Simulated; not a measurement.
# The cost of calculations on C2HGeNa

C2HGeNa has 5 atoms, and is taken here as neutral and with spin multiplicity 1. A run at the r²SCAN-D4/def2-SVP level (80 basis functions) took 5.1 s, on 1 thread of an Intel Xeon at 2.5 GHz (Skylake/Cascade Lake). Every run below took under ten seconds.

Neighbour distances: Ge–C 1.93 Å, Na–C 2.14 to 2.46 Å, C–C 1.23 Å, Ge–H 1.74 Å. Single points, run with an electronic-structure code. Each run used 1 thread of an Intel Xeon at 2.5 GHz (Skylake/Cascade Lake).
- r²SCAN-D4 (def2-SVP, 80 functions; no search from other starts): 5.1 s; energy −2315.53546 hartree
- HF (STO-3G, 38 functions): 0.94 s; energy −2286.82853 hartree

No cost ratio is given, since the runs differ in settings.

The r²SCAN-D4/def2-SVP run was launched with `dft run input.yaml --threads 1 --pin off --max-ram 2610MiB --events-out events.jsonl --progress --plain --runs-dir runs`.

Times are wall-clock times, each measured once on a shared host, where other jobs can slow it. The program was a development build of December 2026, and later builds may differ in speed. Unless noted, its times include a search for a lower state from other starts. Results belong to these settings; their convergence is not shown here.
